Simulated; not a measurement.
What r²SCAN and PBE0 cost for SiSbNO

SiSbNO (SMILES [N]1=[Si]2[O][Sb]12) has 4 atoms, and is taken here as neutral and with spin multiplicity 3, which need not be its ground state. A run at the PBE0/def2-TZVPD level (176 basis functions) needed 56 s, on 1 thread of an Intel Xeon at 2.5 GHz (Skylake/Cascade Lake).

Neighbour distances include: Si–Sb 2.72 Å, Sb–O 2.28 Å, Sb–N 2.02 Å, Si–O 1.58 Å. Single points, run with an electronic-structure code. Settings: unrestricted. Each run used 1 thread of an Intel Xeon at 2.5 GHz (Skylake/Cascade Lake).

Method     Basis                    Energy (hartree)  Wall time  Notes
r²SCAN-D4  def2-SVP (72 functions)  −659.46643        5.4 s      no search from other starts; core potential
HF         STO-3G (46 functions)    −6664.43801       39 s

No cost ratio is given, since the runs differ in settings. ⟨S²⟩ of the unrestricted determinant reaches 2.25, against 2.00 for a pure spin state.

Another geometry was used too. Neighbour distances include: Si–Sb 2.71 Å, Sb–O 2.05 Å, Sb–N 1.94 Å, Si–O 1.73 Å. Single point, run with an electronic-structure code. Settings: def2-TZVPD (176 functions); unrestricted; core potential. PBE0 took 56 s on 1 thread of an Intel Xeon at 2.5 GHz (Skylake/Cascade Lake). Result: energy −659.47301 hartree.

The PBE0/def2-TZVPD run was launched with:
    dft run input.yaml --threads 1 --pin off --max-ram 2610MiB --events-out events.jsonl --progress --plain --runs-dir runs

Times are wall-clock times, each measured once on a shared host, where other jobs can slow it. The program was a development build of December 2026, and later builds may differ in speed. Unless noted, its times include a search for a lower state from other starts. Results belong to these settings; their convergence is not shown here.
